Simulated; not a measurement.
# What HF and r²SCAN cost for CH2GaO

CH2GaO has 5 atoms, and is taken here as neutral and with spin multiplicity 2. A run at the r²SCAN-D4/def2-SVP level (70 basis functions) finished in 4.2 s, on 1 thread of an Arm Neoverse V1.

Neighbour distances include: Ga–O 2.30 Å, Ga–C 2.07 Å, C–O 1.48 Å, O–H 0.96 Å. Single points, run with an electronic-structure code. Settings: unrestricted. Each one ran with 1 thread of an Arm Neoverse V1.
- r²SCAN-D4 (def2-SVP, 70 functions; no search from other starts): 4.2 s; energy −2038.87632 hartree
- HF (STO-3G, 30 functions): 3.6 s; energy −2013.29818 hartree

No cost ratio is given, since the runs differ in settings. ⟨S²⟩ of the unrestricted determinant reaches 1.72, against 0.75 for a pure spin state.

The r²SCAN-D4/def2-SVP run was launched with `dft run input.yaml --threads 1 --pin off --max-ram 2610MiB --events-out events.jsonl --progress --plain --runs-dir runs`.

Times are wall-clock times, each measured once on a shared host, where other jobs can slow it. The program was a development build of December 2026, and later builds may differ in speed. Unless noted, its times include a search for a lower state from other starts. Results belong to these settings; their convergence is not shown here.
